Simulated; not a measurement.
C3H4Al at 2 levels of theory: results, times and hardware

C3H4Al (SMILES [CH]C#[C][AlH3-]) has 8 atoms, and is taken here with a charge of −1 and with spin multiplicity 3, which need not be its ground state. A run at the r²SCAN-D4/def2-SVPD level (116 basis functions) needed 5.4 s, on 2 threads of an Intel Xeon at 2.5 GHz (Skylake/Cascade Lake).

Neighbour distances: Al–C 1.99 Å, C–C 1.25 to 1.30 Å, Al–H 1.62 Å, C–H 1.05 Å. Single points, computed with an electronic-structure code. Settings: unrestricted. Hardware for each run: 2 threads of an Intel Xeon at 2.5 GHz (Skylake/Cascade Lake).

Method     Basis                      Energy (hartree)  Wall time  Notes
r²SCAN-D4  def2-SVPD (116 functions)  −358.78937        5.4 s      no search from other starts
HF         STO-3G (28 functions)      −353.29328        0.41 s

No ratio is drawn from the two times, since the runs differ in settings. ⟨S²⟩ of the unrestricted determinant reaches 2.43, against 2.00 for a pure spin state.

The r²SCAN-D4/def2-SVPD run was launched with:
    dft run input.yaml --threads 2 --pin off --max-ram 4350MiB --events-out events.jsonl --progress --plain --runs-dir runs

Each time is the wall time of a single run on a host shared with other jobs, which makes it rough. The program was a development build of December 2026, and later builds may differ in speed. Unless noted, its times include a search for a lower state from other starts. Results belong to these settings; their convergence is not shown here.
